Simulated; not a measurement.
# Timings for Mg4O5: PBE, CCSD(T) and more

Mg4O5 has 9 atoms, and is taken here as neutral and with spin multiplicity 1. A run at the CCSD(T)/def2-SVP level (142 basis functions) finished in 98 s, on 4 threads of an Arm Neoverse V1, building on an earlier run. Every run below took under five minutes.

Neighbour distances: Mg–Mg 3.13 to 3.20 Å, Mg–O 1.82 to 1.95 Å, O–O 1.55 Å. Single points, computed with an electronic-structure code. Settings: no search from other starts. Each run used 4 threads of an Arm Neoverse V1.

| Method | Basis | Energy (hartree) | Correlation energy (hartree) | HOMO–LUMO gap (eV) | Wall time | Notes |
| --- | --- | --- | --- | --- | --- | --- |
| PBE-D4 | def2-TZVP (283 functions) | −1175.98462 | – | 2.72 | 4.3 s | started from an earlier run |
| r²SCAN-D4 | def2-TZVP (283 functions) | −1176.58273 | – | 3.48 | 8.5 s | started from an earlier run |
| HF | 6-31G (97 functions) | −1172.79908 | – | 10.99 | 0.60 s |  |
| LC-ωPBE | def2-TZVP (283 functions) | −1176.31033 | – | 9.71 | 6.0 s | started from an earlier run |
| PBE0-D4 | def2-TZVP (283 functions) | −1176.02338 | – | 5.06 | 9.5 s | started from an earlier run |
| r²SCANh-D4 | def2-TZVP (283 functions) | −1176.54056 | – | 4.32 | 12 s | started from an earlier run |
| PBE-QIDH | def2-TZVP (283 functions) | −1175.83514 | – | – | 14 s | 9 frozen orbitals; started from an earlier run |
| MP2 | def2-TZVP (283 functions) | −1175.13064 | −2.00902 | – | 11 s | 9 frozen orbitals; started from an earlier run |
| RPA@PBE | def2-TZVP (283 functions) | −1175.97492 | −2.95814 | – | 14 s | 9 frozen orbitals; started from an earlier run |
| CCSD(T) | def2-SVP (142 functions) | −1173.49927 | −1.12693 | – | 98 s | 9 frozen orbitals; started from an earlier run |

No ratio to PBE-D4/def2-TZVP is drawn for the higher levels, because of different settings or a start from an earlier run.

The CCSD(T)/def2-SVP run was launched with `dft run in.yaml --threads 4 --pin off --events-out ev --progress --plain --max-ram 4787MiB`.

Each time is the wall time of a single run on a shared host, where other jobs can slow it. The program was a development build of December 2026, and later builds may differ in speed. Results belong to these settings; their convergence is not shown here.
